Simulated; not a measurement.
# The cost of calculations on C3H9BFNO

C3H9BFNO (SMILES CC(C)OB(N)F) has 16 atoms, and is taken here as neutral and with spin multiplicity 1. A run at the CCSD(T)/def2-TZVPP level (343 basis functions) finished in 8.0 s, on one NVIDIA H100 GPU and 2 threads of an AMD EPYC 7R13 (Zen 3). Every run below took under ten seconds.

Neighbour distances include: C–O 1.43 Å, B–F 1.35 Å, B–O 1.36 Å, C–C 1.51 Å. Single points, run with an electronic-structure code. Hardware for each run: one NVIDIA H100 GPU and 2 threads of an AMD EPYC 7R13 (Zen 3).

| Method | Basis | Energy (hartree) | Correlation energy (hartree) | HOMO–LUMO gap (eV) | Dipole (D) | Wall time | Notes |
| --- | --- | --- | --- | --- | --- | --- | --- |
| LDA | def2-TZVPP (343 functions) | −371.70545 | – | 6.32 | – | 2.6 s |  |
| BLYP-D4 | def2-TZVPP (343 functions) | −374.62921 | – | 6.12 | – | 2.1 s |  |
| B97M-V | def2-TZVPP (343 functions) | −374.67724 | – | 6.85 | – | 3.1 s |  |
| r²SCAN-D4 | def2-TZVPP (343 functions) | −374.53302 | – | 7.32 | 0.79 | 2.9 s | also forces |
| BHLYP-D4 | def2-TZVPP (343 functions) | −374.55321 | – | 10.48 | – | 2.5 s |  |
| HSE06-D4 | def2-TZVPP (343 functions) | −374.29642 | – | 7.76 | – | 2.7 s |  |
| PBE0-D4 | def2-TZVPP (343 functions) | −374.31652 | – | 8.53 | – | 1.9 s |  |
| B2PLYP | def2-TZVPP (343 functions) | −374.44806 | – | – | – | 3.9 s | 7 frozen orbitals |
| MP2 | def2-QZVPP (669 functions) | −374.03912 | −1.41075 | – | – | 4.8 s | 7 frozen orbitals |
| RPA@PBE | def2-TZVPP (343 functions) | −374.63488 | −2.09676 | – | – | 4.1 s | 7 frozen orbitals |
| CCSD(T) | def2-TZVPP (343 functions) | −374.01867 | −1.40775 | – | – | 8.0 s | 7 frozen orbitals |

No ratio to LDA/def2-TZVPP is drawn for the higher levels, because of different settings or a GPU on a shared host.

The CCSD(T)/def2-TZVPP run was launched with `dft run in.yaml --threads 2 --pin off --events-out ev --progress --plain --max-ram 20480MiB --backend cuda --devices 0, --max-vram 18GiB`.

Times are wall-clock times, each measured once on a host shared with other jobs, which makes it rough. Other jobs may have used the GPU too. The program was a development build of December 2026, and later builds may differ in speed. Unless noted, its times include a search for a lower state from other starts. Results belong to these settings; their convergence is not shown here.
